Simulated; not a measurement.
# CHAlGa at 12 levels of theory: results, times and hardware

CHAlGa has 4 atoms, and is taken here as neutral and with spin multiplicity 4, which need not be its ground state. A run at the CCSDT(Q)/cc-pVTZ level (121 basis functions) finished in 47 s, on one NVIDIA H100 GPU and 2 threads of an AMD EPYC 7R13 (Zen 3).

Neighbour distances: Ga–Al 2.65 Å, Al–C 1.94 Å, Ga–H 1.89 Å, Al–H 1.87 Å. Single points, run with an electronic-structure code.

| Method | Basis | Energy (hartree) | Correlation energy (hartree) | Wall time | Hardware | Notes |
| --- | --- | --- | --- | --- | --- | --- |
| PBE | cc-pVTZ (121 functions) | −2205.34785 | – | 4.3 s | 1 × NVIDIA H100 + 2 threads, AMD EPYC 7R13 (Zen 3) | unrestricted |
| r²SCAN | cc-pVTZ (121 functions) | −2205.76483 | – | 3.5 s | 1 × NVIDIA H100 + 2 threads, AMD EPYC 7R13 (Zen 3) | unrestricted |
| HF | cc-pVTZ (121 functions) | −2203.51040 | – | 29 s | 1 thread, AMD EPYC 7R13 (Zen 3) | unrestricted |
| B3LYP | cc-pVTZ (121 functions) | −2205.89962 | – | 2.5 s | 1 × NVIDIA H100 + 2 threads, AMD EPYC 7R13 (Zen 3) | unrestricted |
| PBE0 | cc-pVTZ (121 functions) | −2205.40825 | – | 2.5 s | 1 × NVIDIA H100 + 2 threads, AMD EPYC 7R13 (Zen 3) | unrestricted |
| ωB97M-V | cc-pVTZ (121 functions) | −2205.68764 | – | 6.5 s | 1 × NVIDIA H100 + 2 threads, AMD EPYC 7R13 (Zen 3) | unrestricted |
| B2PLYP | cc-pVTZ (121 functions) | −2205.25604 | – | 3.3 s | 1 × NVIDIA H100 + 2 threads, AMD EPYC 7R13 (Zen 3) | 20 frozen orbitals; unrestricted |
| RPA@PBE | cc-pVTZ (121 functions) | −2203.90983 | −0.46153 | 7.5 s | 1 × NVIDIA H100 + 2 threads, AMD EPYC 7R13 (Zen 3) | 20 frozen orbitals; unrestricted |
| CCSD(T) | cc-pVDZ (64 functions) | −2203.64254 | −0.22015 | 2.1 s | 1 thread, Arm Neoverse V1 | 20 frozen orbitals; unrestricted; no search from other starts |
| CCSDT(Q) | cc-pVTZ (121 functions) | −2203.77075 | −0.26453 | 47 s | 1 × NVIDIA H100 + 2 threads, AMD EPYC 7R13 (Zen 3) | 20 frozen orbitals; restricted open-shell |

No ratio to PBE/cc-pVTZ is drawn for the higher levels, because of different hardware or settings or searches for a lower state. ⟨S²⟩ of the unrestricted determinant reaches 3.94, against 3.75 for a pure spin state. The T1 diagnostic reaches 0.060, so coupled cluster is less dependable here than usual.

Another geometry was used too. Neighbour distances: Ga–Al 2.66 Å, Al–C 1.94 Å, Ga–H 1.87 Å, Al–H 1.80 Å. The geometry need not be a minimum. Single points, computed with an electronic-structure code. Each one ran with 1 thread of an Arm Neoverse V1.

| Method | Basis | Energy (hartree) | Correlation energy (hartree) | Wall time | Notes |
| --- | --- | --- | --- | --- | --- |
| PBE | cc-pVDZ (64 functions) | −2205.26215 | – | 6.5 s | unrestricted |
| MP2 | cc-pVDZ (64 functions) | −2203.58520 | −0.16739 | 14 s | 20 frozen orbitals; restricted open-shell; also forces |
| SC-NEVPT2(7,8) | STO-3G (33 functions) | −2177.86284 | – | 24 s | frozen core; restricted open-shell |

No ratio to PBE/cc-pVDZ is drawn for MP2/cc-pVDZ or SC-NEVPT2(7,8)/STO-3G, since the runs differ in settings.

The CCSDT(Q)/cc-pVTZ run was launched with `dft run in.yaml --threads 2 --pin off --events-out ev --progress --plain --max-ram 24576MiB --backend cuda --devices 0, --max-vram 18GiB`.

Times are wall-clock times, each measured once on a host shared with other jobs, which makes it rough. Other jobs may have used the GPU too. The program was a development build of December 2026, and later builds may differ in speed. Unless noted, its times include a search for a lower state from other starts. The results hold for the settings shown, and need not be converged.
